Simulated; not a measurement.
# GaPNH: results and run times by method

GaPNH has 4 atoms, and is taken here as neutral and with spin multiplicity 3, which need not be its ground state. A run at the CCSDT(Q)/cc-pVDZ level (64 basis functions) needed 2.1 min, on 1 thread of an Arm Neoverse V2. Every run below took under five minutes.

Neighbour distances: Ga–P 2.15 Å, Ga–N 1.85 Å, P–H 1.43 Å. Single points, computed with an electronic-structure code. Settings: cc-pVDZ (64 functions); unrestricted. Each run used 1 thread of an Arm Neoverse V2.

| Method | Energy (hartree) | Correlation energy (hartree) | Dipole (D) | Wall time | Notes |
| --- | --- | --- | --- | --- | --- |
| PBE | −2320.89229 | – | – | 12 s |  |
| r²SCAN | −2321.33579 | – | 0.76 | 20 s | also forces |
| HF | −2318.89902 | – | – | 6.5 s |  |
| B3LYP | −2321.46584 | – | – | 5.5 s |  |
| HSE06 | −2320.94416 | – | – | 9.5 s |  |
| ωB97M-V | −2321.24915 | – | 0.71 | 24 s | also forces |
| PBE-QIDH | −2320.42572 | – | – | 9.0 s | 20 frozen orbitals |
| RPA@PBE | −2319.35437 | −0.52938 | – | 15 s | 20 frozen orbitals |
| CCSD(T) | −2319.21848 | −0.31946 | – | 41 s | 20 frozen orbitals; also forces |
| CCSDT(Q) | −2319.22294 | −0.32391 | – | 2.1 min | 20 frozen orbitals |

No ratio to PBE is drawn for the higher levels, because of different settings or searches for a lower state. ⟨S²⟩ of the unrestricted determinant reaches 2.15, against 2.00 for a pure spin state. CCSDT(Q) lies 4.46 millihartree below CCSD(T). The T1 diagnostic reaches 0.051, so coupled cluster is less dependable here than usual.

Another geometry was used too. Neighbour distances: Ga–P 2.20 Å, Ga–N 1.86 Å, P–H 1.38 Å. The geometry need not be a minimum. Single points, run with an electronic-structure code. Settings: cc-pVDZ (64 functions); unrestricted. Hardware for each run: 1 thread of an Arm Neoverse V2.

| Method | Energy (hartree) | Correlation energy (hartree) | Wall time | Notes |
| --- | --- | --- | --- | --- |
| PBE | −2320.89063 | – | 5.5 s |  |
| MP2 | −2319.15952 | −0.26177 | 4.9 s | 20 frozen orbitals |

No cost ratio is given, because of searches for a lower state. ⟨S²⟩ of the unrestricted determinant reaches 2.19, against 2.00 for a pure spin state.

The CCSDT(Q) run was launched with `dft run in.yaml --threads 1 --pin off --events-out ev --progress --plain --max-ram 2393MiB`.

Times are wall-clock times, each measured once on a host shared with other jobs, which makes it rough. The times of the program are those of a development build of December 2026. Unless noted, its times include a search for a lower state from other starts. Results belong to these settings; their convergence is not shown here.
